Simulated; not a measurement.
# What PBE and CCSD(T) cost for Li3O

Li3O has 4 atoms, and is taken here with a charge of +1 and with spin multiplicity 1. A run at the CCSD(T)/def2-TZVPP level (88 basis functions) finished in 0.95 s, on 4 threads of an Arm Neoverse V1, building on an earlier run. Every run below took under ten seconds.

Neighbour distances: Li–O 1.70 Å, Li–Li 2.94 Å. Single points, computed with an electronic-structure code. Settings: no search from other starts. Each run used 4 threads of an Arm Neoverse V1.

| Method | Basis | Energy (hartree) | Correlation energy (hartree) | HOMO–LUMO gap (eV) | Wall time | Notes |
| --- | --- | --- | --- | --- | --- | --- |
| PBE-D4 | def2-TZVP (73 functions) | −97.60686 | – | 3.82 | 0.30 s | started from an earlier run |
| r²SCAN-D4 | def2-TZVP (73 functions) | −97.70374 | – | 4.68 | 0.70 s | started from an earlier run |
| HF | STO-3G (20 functions) | −95.88037 | – | 11.16 | 0.10 s |  |
| BHLYP-D4 | def2-TZVP (73 functions) | −97.71812 | – | 7.39 | 0.35 s | started from an earlier run |
| r²SCANh-D4 | def2-TZVP (73 functions) | −97.69699 | – | 5.34 | 0.70 s | started from an earlier run |
| ωB97M-V | def2-TZVP (73 functions) | −97.71488 | – | 8.92 | 1.1 s | started from an earlier run |
| PBE-QIDH | def2-TZVP (73 functions) | −97.61565 | – | – | 0.50 s | 1 frozen orbital; started from an earlier run |
| MP2 | def2-TZVP (73 functions) | −97.55905 | −0.36725 | – | 0.15 s | 1 frozen orbital; started from an earlier run |
| RPA@PBE | def2-TZVP (73 functions) | −97.76895 | −0.59638 | – | 0.50 s | 1 frozen orbital; started from an earlier run |
| CCSD(T) | def2-TZVPP (88 functions) | −97.58096 | −0.38827 | – | 0.95 s | 1 frozen orbital; started from an earlier run |

No ratio to PBE-D4/def2-TZVP is drawn for the higher levels, because of different settings or a start from an earlier run.

The CCSD(T)/def2-TZVPP run was launched with `dft run in.yaml --threads 4 --pin off --events-out ev --progress --plain --max-ram 3916MiB`.

Each time is the wall time of a single run on a host shared with other jobs, which makes it rough. The times of the program are those of a development build of December 2026. Results belong to these settings; their convergence is not shown here.
